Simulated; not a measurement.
# Si3F2 at 3 levels of theory: results, times and hardware

Si3F2 has 5 atoms, and is taken here as neutral and with spin multiplicity 3, which need not be its ground state. A run at the PBE0-D4/def2-TZVP level (173 basis functions) took 12 s, on 4 threads of an Arm Neoverse V1.

Neighbour distances: Si–Si 2.23 to 2.27 Å, Si–F 1.60 Å. Single points, computed with an electronic-structure code. Settings: def2-TZVP (173 functions); unrestricted; no search from other starts. Each one ran with 4 threads of an Arm Neoverse V1.
- PBE-D4 (started from an earlier run): 3.0 s; energy −1067.63662 hartree
- r²SCAN-D4 (started from an earlier run): 14 s; energy −1068.08772 hartree
- PBE0-D4: 12 s; energy −1067.69442 hartree

No ratio to PBE-D4 is drawn for r²SCAN-D4 or PBE0-D4, because of different settings or a start from an earlier run.

The PBE0-D4 run was launched with `dft run in.yaml --threads 4 --pin off --events-out ev --progress --plain --max-ram 4787MiB`.

Each time is the wall time of a single run on a host shared with other jobs, which makes it rough. The program was a development build of December 2026, and later builds may differ in speed. The results hold for the settings shown, and need not be converged.
